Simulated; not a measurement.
Timings for O: PBE, HSE06 and more

The system is O in a periodic box. A run at the HSE06-D3(BJ) level (1 atom, 1×1×1 k mesh) took 3.6 s, on one NVIDIA H100 GPU and 2 threads of an AMD EPYC 7R13 (Zen 3). Every run below took under ten seconds.

Cell: 1 atom, edges of 10.500, 11.000 and 11.500 Å, angles of 90°. Single points, computed with an electronic-structure code. Settings: a 1×1×1 k mesh; spin-polarised. Each run used one NVIDIA H100 GPU and 2 threads of an AMD EPYC 7R13 (Zen 3).

Method         Basis        Gap (eV)  Net moment (μB)  Wall time  Notes
PBE            PAW, 420 eV  1.08      2.00             1.7 s      also forces
revPBE-D3(BJ)  PAW, 420 eV  1.23      2.00             3.7 s      also forces
r²SCAN         PAW, 500 eV  2.43      2.00             6.3 s      also forces
HSE06-D3(BJ)   PAW, 420 eV  –         2.00             3.6 s

No ratio to PBE is drawn for r²SCAN or HSE06-D3(BJ), since the runs differ in settings.

Times are wall-clock times, each measured once on a host shared with other jobs, which makes it rough. Other jobs may have used the GPU too. The times of the program are those of a development build of December 2026. Gaps lie between the cell's highest filled and lowest empty level on the k mesh. The results hold for the settings shown, and need not be converged.
